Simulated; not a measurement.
CdGa63As64H at 2 levels of theory: results, times and hardware

The system is a supercell of composition CdGa63As64H with a charge of +1 per cell. A run at the r²SCAN level (129 atoms, 2×2×2 shifted k mesh) finished in 65 s, on one NVIDIA H100 GPU and 4 threads of an AMD EPYC 7R13 (Zen 3). Every run below took under five minutes.

Cell: 129 atoms, edges of 16.023 Å, angles of 60°, 22.55 Å³ per atom. Single points with forces, computed with an electronic-structure code. Settings: spin-polarised; total moment held. Each run used one NVIDIA H100 GPU and 4 threads of an AMD EPYC 7R13 (Zen 3).

Method  Basis                         k mesh         Gap (eV)  Largest force (eV/Å)  Net moment (μB)  Wall time  Notes
PBE     PAW (an earlier set), 420 eV  1×1×1          0.02      0.364                 1.00             15 s       started from an earlier run
r²SCAN  PAW (an earlier set), 500 eV  2×2×2 shifted  none      0.390                 1.00             65 s

No cost ratio is given, since the runs differ in settings.

Each time is the wall time of a single run on a host shared with other jobs, which makes it rough. Other jobs may have used the GPU too. The times of the program are those of a development build of December 2026. With spin, its times can include a search for a lower state. Gaps lie between the cell's highest filled and lowest empty level on the k mesh. The results hold for the settings shown, and need not be converged.
